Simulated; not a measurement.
# What PBE and PBE0 cost for C21H12N2S6

C21H12N2S6 has 41 atoms, and is taken here with a charge of +1 and with spin multiplicity 2. A run at the PBE0-D4/def2-TZVP level (1007 basis functions) finished in 21 s, on one NVIDIA H100 GPU and 2 threads of an AMD EPYC 7R13 (Zen 3). Every run below took under a minute.

Neighbour distances: C–S 1.74 to 1.78 Å, C–N 1.18 to 1.45 Å, C–C 1.40 to 1.44 Å, C–H 1.10 to 1.12 Å. Single points, computed with an electronic-structure code. Settings: def2-TZVP (1007 functions); unrestricted; no search from other starts; density fitting. Each run used one NVIDIA H100 GPU and 2 threads of an AMD EPYC 7R13 (Zen 3).

| Method | Energy (hartree) | Wall time | Notes |
| --- | --- | --- | --- |
| PBE-D4 | −3304.22573 | 18 s | started from an earlier run |
| PBE0-D4 | −3304.42846 | 21 s |  |

No cost ratio is given, since the runs differ in settings.

The PBE0-D4 run was launched with `dft run in.yaml --threads 2 --pin off --events-out ev --progress --plain --max-ram 32768MiB --backend cuda --devices 0, --max-vram 18GiB`.

Times are wall-clock times, each measured once on a shared host, where other jobs can slow it. Other jobs may have used the GPU too. The program was a development build of December 2026, and later builds may differ in speed. The results hold for the settings shown, and need not be converged.
